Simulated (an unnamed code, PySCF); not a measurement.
# C3H9PSi2 at 4 levels of theory: results, times and hardware

C3H9PSi2 (SMILES CC1=C[SiH2]P[SiH2]1) has 15 atoms, and is taken here as neutral and with spin multiplicity 1. A run at the CCSD(T)/def2-SVP level (141 basis functions) finished in 16 s in the unnamed code, on 4 threads of an Arm Neoverse V1.

Neighbour distances include: Si–P 2.28 to 2.29 Å, Si–C 1.88 to 1.90 Å, C–C 1.35 to 1.51 Å, P–H 1.43 Å. Single points, run with the unnamed code. Hardware for each run: 4 threads of an Arm Neoverse V1.
- MP2 (def2-TZVPP, 345 functions; 18 frozen orbitals): 9.6 s; energy −1038.41846 hartree, correlation energy −0.88903 hartree
- CCSD(T) (def2-SVP, 141 functions; 18 frozen orbitals): 16 s; energy −1037.90495 hartree, correlation energy −0.82639 hartree

No cost ratio is given, since the runs differ in settings.

Another geometry was used too. Neighbour distances include: Si–P 2.24 to 2.25 Å, Si–C 1.89 to 1.90 Å, C–C 1.33 to 1.50 Å, P–H 1.38 Å. NMR calculation with field gradients, computed with PySCF 2.14.0 (with in-house routines). Settings: pcSseg-1 (168 functions); density fitting; continuum solvent, dichloromethane; B3LYP. Result: mean C shielding 64.9 ppm, mean H shielding 28.07 ppm, HOMO–LUMO gap 6.37 eV.

Neighbour distances include: Si–P 2.24 to 2.25 Å, Si–C 1.89 to 1.90 Å, C–C 1.33 to 1.50 Å, P–H 1.38 Å. Single point, computed with the unnamed code. Settings: def2-SVP (141 functions); no search from other starts. r²SCAN-D4 took 2.0 s on 4 threads of an Arm Neoverse V1. Result: energy −1039.55062 hartree.

The CCSD(T)/def2-SVP run was launched with `dft run input.yaml --threads 4 --pin off --max-ram 7830MiB --events-out events.jsonl --progress --plain --runs-dir runs`.

Times are wall-clock times, each measured once on a shared host, where other jobs can slow it. The times of the unnamed code are those of a development build of December 2026. Unless noted, its times include a search for a lower state from other starts. The results hold for the settings shown, and need not be converged.
